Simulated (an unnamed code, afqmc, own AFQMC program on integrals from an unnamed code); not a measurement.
# How long does CCSDT(Q) take for CH2Ge?

CH2Ge has 4 atoms, and is taken here as neutral and with spin multiplicity 3, which need not be its ground state. A run at the CCSDT(Q)/cc-pVTZ level (101 basis functions) needed 47 s in the unnamed code, on one NVIDIA H100 GPU and 2 threads of an AMD EPYC 7R13 (Zen 3).

Neighbour distances: C–H 1.09 Å. No bond of normal length joins Ge and CH2, which come within 5.36 Å. The geometry need not be a minimum. Single points, run with the unnamed code. Settings: cc-pVTZ (101 functions).

| Method | Energy (hartree) | Correlation energy (hartree) | Wall time | Hardware | Notes |
| --- | --- | --- | --- | --- | --- |
| PBE | −2115.73356 | – | 12 s | 1 × NVIDIA H100 + 2 threads, AMD EPYC 7R13 (Zen 3) | unrestricted |
| r²SCAN | −2116.07520 | – | 16 s | 1 × NVIDIA H100 + 2 threads, AMD EPYC 7R13 (Zen 3) | unrestricted |
| HF | −2114.28026 | – | 33 s | 1 thread, AMD EPYC 7R13 (Zen 3) | unrestricted |
| B3LYP | −2116.16605 | – | 18 s | 1 × NVIDIA H100 + 2 threads, AMD EPYC 7R13 (Zen 3) | unrestricted |
| PBE0 | −2115.79703 | – | 17 s | 1 × NVIDIA H100 + 2 threads, AMD EPYC 7R13 (Zen 3) | unrestricted |
| ωB97M-V | −2115.97110 | – | 25 s | 1 × NVIDIA H100 + 2 threads, AMD EPYC 7R13 (Zen 3) | unrestricted |
| B2PLYP | −2115.66403 | – | 8.0 s | 1 × NVIDIA H100 + 2 threads, AMD EPYC 7R13 (Zen 3) | 15 frozen orbitals; unrestricted |
| RPA@PBE | −2114.63419 | −0.38192 | 19 s | 1 × NVIDIA H100 + 2 threads, AMD EPYC 7R13 (Zen 3) | 15 frozen orbitals; unrestricted |
| SC-NEVPT2(4,4) | −2114.46028 | – | 9.0 s | 1 × NVIDIA H100 + 2 threads, AMD EPYC 7R13 (Zen 3) | frozen core; restricted open-shell |
| CCSD(T) | −2114.48737 | −0.23824 | 24 s | 1 × NVIDIA H100 + 2 threads, AMD EPYC 7R13 (Zen 3) | 15 frozen orbitals; restricted open-shell |
| CCSDT(Q) | −2114.48905 | −0.23992 | 47 s | 1 × NVIDIA H100 + 2 threads, AMD EPYC 7R13 (Zen 3) | 15 frozen orbitals; restricted open-shell |

No ratio to PBE is drawn for the higher levels, because of different settings or searches for a lower state. ⟨S²⟩ of the unrestricted determinant reaches 3.04, against 2.00 for a pure spin state. CCSDT(Q) lies 1.68 millihartree below CCSD(T).

Another geometry was used too. Neighbour distances: Ge–C 1.96 Å, C–H 1.09 Å. The geometry need not be a minimum. Single points, computed with afqmc (an in-house AFQMC program). Settings: cc-pVDZ (51 functions); unrestricted; 10 correlated electrons; integrals made beforehand.

| Method | Energy (hartree) | Hardware | Notes |
| --- | --- | --- | --- |
| AFQMC/HF | −2114.49903 | 1 thread, Arm Neoverse V1 | phaseless, with the HF trial state; statistical error 2.16 millihartree |
| AFQMC/HF | −2114.49777 | 1 × NVIDIA H100 + 2 threads, AMD EPYC 7R13 (Zen 3) | phaseless, with the HF trial state; statistical error 0.83 millihartree |

The CCSDT(Q)/cc-pVTZ run was launched with `dft run in.yaml --threads 2 --pin off --events-out ev --progress --plain --max-ram 16896MiB --backend cuda --devices 0, --max-vram 18GiB`.

Each time is the wall time of a single run on a host shared with other jobs, which makes it rough. Other jobs may have used the GPU too. The times of the unnamed code are those of a development build of December 2026. Unless noted, its times include a search for a lower state from other starts. The results hold for the settings shown, and need not be converged.
